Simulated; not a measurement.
C18 at 7 levels of theory: results, times and hardware

C18 has 18 atoms, and is taken here as neutral and with spin multiplicity 1. A run at the RPA@PBE/def2-SVP level (252 basis functions) needed 17 s, on 4 threads of an Arm Neoverse V2, building on an earlier run. Every run below took under a minute.

Neighbour distances: C–C 1.30 Å. Single points, run with an electronic-structure code. Settings: no search from other starts. Each run used 4 threads of an Arm Neoverse V2.

Method     Basis                      Energy (hartree)  Correlation energy (hartree)  HOMO–LUMO gap (eV)  Wall time  Notes
PBE-D4     def2-SVP (252 functions)   −684.10436        –                             2.17                3.6 s      started from an earlier run
r²SCAN-D4  def2-TZVP (558 functions)  −685.24119        –                             2.31                18 s       started from an earlier run
HF         6-31G (162 functions)      −680.70614        –                             7.65                3.9 s
B3LYP-D4   6-31G (162 functions)      −685.24834        –                             3.10                3.9 s
PBE0-D4    def2-SVP (252 functions)   −684.03714        –                             3.24                7.5 s      started from an earlier run
MP2        def2-SVP (252 functions)   −682.62445        −2.24091                      –                   18 s       18 frozen orbitals; started from an earlier run
RPA@PBE    def2-SVP (252 functions)   −683.61178        −3.35463                      –                   17 s       18 frozen orbitals; started from an earlier run

At the same numerical settings on the same kind of machine, B3LYP-D4/6-31G took about as long as HF/6-31G. No ratio to HF/6-31G is drawn for PBE0-D4/def2-SVP, MP2/def2-SVP or RPA@PBE/def2-SVP, since the runs differ in settings.

The RPA@PBE/def2-SVP run was launched with:
    dft run in.yaml --threads 4 --pin off --events-out ev --progress --plain --max-ram 6963MiB

Times are wall-clock times, each measured once on a host shared with other jobs, which makes it rough. The program was a development build of December 2026, and later builds may differ in speed. The results hold for the settings shown, and need not be converged.
